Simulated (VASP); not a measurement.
# W2Te3Se: results and run times by method

The system is an interface cell of composition W2Te3Se. A run at the HSE06 level (6 atoms, 6×6×1 k mesh) took 48 min in VASP, with 4 MPI ranks on an Intel Xeon Platinum 8375C (Ice Lake).

Cell: 6 atoms, edges of 3.411, 3.411 and 25.320 Å, angles of 90°, 90° and 120°. Single points with forces and stress, computed with VASP 6.6.1. Settings: plane waves to 400 eV with PAW (Se, Te, W_sv); no spin polarisation.

| Method | k mesh | Gap (eV) | Largest force (eV/Å) | Wall time | Hardware |
| --- | --- | --- | --- | --- | --- |
| PBEsol | 12×12×1 | 0.74 | 0.116 | 2.5 min | 1 MPI rank, Intel Xeon Platinum 8481C (Sapphire Rapids) |
| HSE06 | 6×6×1 | 1.11 | 0.350 | 48 min | 4 MPI ranks, Intel Xeon Platinum 8375C (Ice Lake) |

No cost ratio is given, since the runs differ in hardware and settings. The time of HSE06 includes a first step with PBE, which took 44 s.

Each step of the HSE06 run was launched with `mpirun -np 4 vasp_std > vasp.out`.

Each time is the wall time of a single run on a host shared with other jobs, which makes it rough. Gaps lie between the cell's highest filled and lowest empty level on the k mesh. The results hold for the settings shown, and need not be converged.
